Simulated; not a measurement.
# What MP2 and CCSD(T) cost for C2H7FO2Si2

C2H7FO2Si2 has 14 atoms, and is taken here as neutral and with spin multiplicity 3, which need not be its ground state. A run at the CCSD(T)/def2-SVP level (141 basis functions) needed 97 s, on 4 threads of an Arm Neoverse V2.

Neighbour distances include: Si–F 1.64 Å, Si–O 1.65 to 1.69 Å, Si–C 1.88 Å, C–C 1.48 Å. Single points, computed with an electronic-structure code. Settings: unrestricted. Each run used 4 threads of an Arm Neoverse V2.
- MP2 (def2-TZVPP, 337 functions; 15 frozen orbitals): 13 s; energy −908.41348 hartree, correlation energy −1.25397 hartree
- CCSD(T) (def2-SVP, 141 functions; 15 frozen orbitals): 97 s; energy −907.59030 hartree, correlation energy −1.06126 hartree

No ratio is drawn from the two times, since the runs differ in settings.

The CCSD(T)/def2-SVP run was launched with `dft run input.yaml --threads 4 --pin off --max-ram 7830MiB --events-out events.jsonl --progress --plain --runs-dir runs`.

Times are wall-clock times, each measured once on a shared host, where other jobs can slow it. The program was a development build of December 2026, and later builds may differ in speed. Unless noted, its times include a search for a lower state from other starts. The results hold for the settings shown, and need not be converged.
